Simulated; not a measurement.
How long does HSE06 take for Ba7Zr8TiO24?

The system is a supercell of composition Ba7Zr8TiO24 with a charge of +2 per cell. A run at the HSE06 level (40 atoms, 1×1×1 shifted k mesh) finished in 2.0 min, on 7 threads of an Arm Neoverse V2. Every run below took under five minutes.

Cell: 40 atoms, edges of 8.362 Å, angles of 90°, 14.62 Å³ per atom. Single point with forces, populations and analysis of states, run with an electronic-structure code. Settings: plane waves to 420 eV with PAW; a 1×1×1 shifted k mesh; no spin polarisation; symmetry off. HSE06 took 2.0 min on 7 threads of an Arm Neoverse V2. Result: gap 4.11 eV, largest force 0.285 eV/Å.

Starting cell: 40 atoms, edges of 8.362 Å, angles of 90°, 14.62 Å³ per atom. Its atoms' positions may differ from those above. Relaxation of the atoms, computed with an electronic-structure code. Further output: populations. Settings: plane waves to 420 eV with PAW; a 1×1×1 shifted k mesh; no spin polarisation; symmetry off. PBEsol took 57 s on 7 threads of an Arm Neoverse V2. Result: gap 2.64 eV.

The HSE06 run was launched with:
    dft run in.yaml --threads 7 --pin off --max-ram 13300MiB --runs-dir r --events-out ev --progress --plain

Each time is the wall time of a single run on a shared host, where other jobs can slow it. The program was a development build of December 2026, and later builds may differ in speed. Gaps lie between the cell's highest filled and lowest empty level on the k mesh. The 1×1×1 mesh is coarse, and a denser one would cost more. Results belong to these settings; their convergence is not shown here.
